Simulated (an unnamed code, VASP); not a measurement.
# Timings for RbAsTe3: PBEsol and r²SCAN

The system is a crystal of composition RbAsTe3. A relaxation of cell and atoms at the r²SCAN+rVV10 level (5 atoms, 6×6×6 k mesh) needed 3.0 min in the unnamed code, on 2 threads of an AMD EPYC 7R43 (Zen 3).

Starting cell: 5 atoms, space group I4mm, edges of 7.561 Å, angles of 140.3°, 140.3° and 57.4°, 35.01 Å³ per atom. Relaxation of cell and atoms, run with the unnamed code. Further output: fields on a grid. Settings: plane waves to 500 eV with PAW; a 6×6×6 k mesh; no spin polarisation. r²SCAN+rVV10 took 3.0 min on 2 threads of an AMD EPYC 7R43 (Zen 3). Result: relaxed volume 36.11 Å³/atom, no gap.

The cell is the same as at the start above. Single point with forces and stress, computed with VASP 6.6.1. Settings: plane waves to 500 eV with PAW (As, Rb_sv, Te); a 6×6×6 k mesh; no spin polarisation; PBEsol. Result: no gap, pressure 0.1 GPa, largest force 0.038 eV/Å.

The r²SCAN+rVV10 run was launched with `dft run input.yaml --threads 2 --pin off --max-ram 2211MiB --backend cpu --events-out ev --progress --plain --runs-dir out`.

Each time is the wall time of a single run on a host shared with other jobs, which makes it rough. The unnamed code was a development build of December 2026, and later builds may differ in speed. Results belong to these settings; their convergence is not shown here.
